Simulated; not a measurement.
# Ti5WC6: results and run times by method

The system is a crystal of composition Ti5WC6. A run at the r²SCAN level (12 atoms, 12×12×4 k mesh) finished in 32 s, on 4 threads of an Intel Xeon Platinum 8488C (Sapphire Rapids). Every run below took under five minutes.

Cell: 12 atoms, space group P-3m1, edges of 3.063, 3.063 and 15.072 Å, angles of 90°, 90° and 120°, 10.21 Å³ per atom. Single points with forces and stress, computed with an electronic-structure code. Settings: no spin polarisation.
- LDA (plane waves to 420 eV with PAW; 12×12×4 mesh; also bands on a path, DOS, populations and fields on a grid): 3.3 min on 1 thread of an Intel Xeon at 2.5 GHz (Skylake/Cascade Lake); no gap, pressure −13.2 GPa, largest force 0.099 eV/Å
- PBE (plane waves to 420 eV with PAW; 6×6×1 mesh): 0.91 s on 4 threads of an Intel Xeon Platinum 8488C (Sapphire Rapids); no gap, pressure 0.0 GPa, largest force 0.278 eV/Å
- r²SCAN (plane waves to 500 eV with PAW; 12×12×4 mesh; also bands on a path, DOS and populations): 32 s on 4 threads of an Intel Xeon Platinum 8488C (Sapphire Rapids); no gap, pressure −1.5 GPa, largest force 0.099 eV/Å

No ratio to PBE is drawn for r²SCAN, since the runs differ in settings.

The r²SCAN run was launched with `dft run input.yaml --threads 4 --pin off --max-ram 8192MiB --backend cpu --events-out ev --progress --plain --runs-dir out`.

Each time is the wall time of a single run on a shared host, where other jobs can slow it. The times of the program are those of a development build of December 2026. Results belong to these settings; their convergence is not shown here.
